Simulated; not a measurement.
# Timings for AlSi52: r²SCAN and HSE06

The system is a supercell of composition AlSi52 with a charge of +2 per cell. A run at the HSE06 level (53 atoms, 1×1×1 shifted k mesh) finished in 26 s, on one NVIDIA H100 GPU and 4 threads of an AMD EPYC 7R13 (Zen 3), building on an earlier run.

Cell: 53 atoms, edges of 11.603 Å, angles of 60°, 20.84 Å³ per atom. Single points with forces, run with an electronic-structure code. Settings: spin-polarised; total moment held. Each one ran with one NVIDIA H100 GPU and 4 threads of an AMD EPYC 7R13 (Zen 3).
- r²SCAN (plane waves to 500 eV with PAW (an earlier set); 2×2×2 shifted mesh): 4.8 s; no gap, largest force 0.137 eV/Å, net moment 1.00 μB
- HSE06 (plane waves to 420 eV with PAW (an earlier set); 1×1×1 shifted mesh; started from an earlier run; also populations, field gradients and analysis of states): 26 s; largest force 0.487 eV/Å

No cost ratio is given, since the runs differ in settings. At one k point in this cell, the results of HSE06 may be off.

Times are wall-clock times, each measured once on a host shared with other jobs, which makes it rough. Other jobs may have used the GPU too. The times of the program are those of a development build of December 2026. With spin, its times can include a search for a lower state. Results belong to these settings; their convergence is not shown here.
